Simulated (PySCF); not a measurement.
# What BLYP and TPSS cost for C4O6Th

C4O6Th has 11 atoms, and is taken here as neutral and with spin multiplicity 1. A run at the TPSS level (227 basis functions) took 56 s in PySCF, on 4 threads of an Arm Neoverse N1, building on an earlier run.

Neighbour distances: Th–O 1.93 Å, Th–C 2.84 to 3.01 Å, C–O 1.12 to 1.13 Å. Single points with forces, run with PySCF 2.14.0. Settings: Th Stuttgart RSC 1997 with ECP60, O def2-SVP, C def2-SVP (227 functions); density fitting; started from an earlier run. Each run used 4 threads of an Arm Neoverse N1.

| Method | Energy (hartree) | HOMO–LUMO gap (eV) | Dipole (D) | Wall time |
| --- | --- | --- | --- | --- |
| BLYP | −1010.92965 | 1.47 | 5.82 | 36 s |
| revPBE | −1010.95340 | 1.49 | 5.77 | 36 s |
| TPSS | −1010.99453 | 1.58 | 5.98 | 56 s |
| HF | −1006.44619 | 9.66 | 8.52 | 22 s |

No ratio to BLYP is drawn for TPSS, because of a start from an earlier run.

The TPSS run was launched with `OMP_NUM_THREADS=4 python run.py`.

Times are wall-clock times, each measured once on a shared host, where other jobs can slow it. The results hold for the settings shown, and need not be converged.
